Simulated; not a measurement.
# C5H10O2 at 3 levels of theory: results, times and hardware

C5H10O2 (SMILES COC1COC1C) has 17 atoms, and is taken here as neutral and with spin multiplicity 1. A run at the CCSD(T)/def2-SVP level (148 basis functions) needed 32 s, on 2 threads of an Intel Xeon Gold 6455B (Sapphire Rapids).

Neighbour distances: C–O 1.39 to 1.45 Å, C–C 1.51 to 1.55 Å, C–H 1.10 to 1.11 Å. Single points, run with an electronic-structure code. Each one ran with 2 threads of an Intel Xeon Gold 6455B (Sapphire Rapids).

| Method | Basis | Energy (hartree) | Correlation energy (hartree) | Wall time | Notes |
| --- | --- | --- | --- | --- | --- |
| MP2 | def2-TZVPP (357 functions) | −346.28886 | −1.32181 | 9.9 s | 7 frozen orbitals |
| CCSD(T) | def2-SVP (148 functions) | −345.73535 | −1.16544 | 32 s | 7 frozen orbitals |

No cost ratio is given, since the runs differ in settings.

Another geometry was used too. Neighbour distances: C–O 1.40 to 1.44 Å, C–C 1.52 to 1.54 Å, C–H 1.09 to 1.10 Å. Single point, run with an electronic-structure code. Settings: def2-SVP (148 functions); no search from other starts. r²SCAN-D4 took 1.8 s on 2 threads of an Intel Xeon Gold 6455B (Sapphire Rapids). Result: energy −346.48641 hartree, HOMO–LUMO gap 7.04 eV.

The CCSD(T)/def2-SVP run was launched with `dft run input.yaml --threads 2 --pin off --max-ram 5220MiB --events-out events.jsonl --progress --plain --runs-dir runs`.

Each time is the wall time of a single run on a shared host, where other jobs can slow it. The times of the program are those of a development build of December 2026. Unless noted, its times include a search for a lower state from other starts. The results hold for the settings shown, and need not be converged.
